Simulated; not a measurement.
# What SVWN5 and r²SCAN50 cost for C2HClOSe

C2HClOSe has 6 atoms, and is taken here with a charge of +1 and with spin multiplicity 2. A run at the r²SCAN50-D3(BJ)-ATM/STO-3G level (43 basis functions) finished in 1.2 s, on 4 threads of an Intel Xeon Platinum 8488C (Sapphire Rapids). Every run below took under ten seconds.

Neighbour distances include: C–Se 1.88 Å, C–Cl 1.73 Å, C–O 1.15 Å, C–C 1.32 Å. Single points, run with an electronic-structure code. Each one ran with 4 threads of an Intel Xeon Platinum 8488C (Sapphire Rapids).

| Method | Basis | Energy (hartree) | Wall time | Notes |
| --- | --- | --- | --- | --- |
| SVWN5 | aug-cc-pVTZ (270 functions) | −3007.43460 | 4.3 s | unrestricted; also forces |
| r²SCAN50-D3(BJ)-ATM | STO-3G (43 functions) | −2979.90014 | 1.2 s | restricted open-shell |

No cost ratio is given, since the runs differ in settings.

The r²SCAN50-D3(BJ)-ATM/STO-3G run was launched with `dft run in.yaml --threads 4 --pin off --events-out ev --progress --plain --max-ram 10444MiB`.

Each time is the wall time of a single run on a host shared with other jobs, which makes it rough. The program was a development build of December 2026, and later builds may differ in speed. Unless noted, its times include a search for a lower state from other starts. Results belong to these settings; their convergence is not shown here.
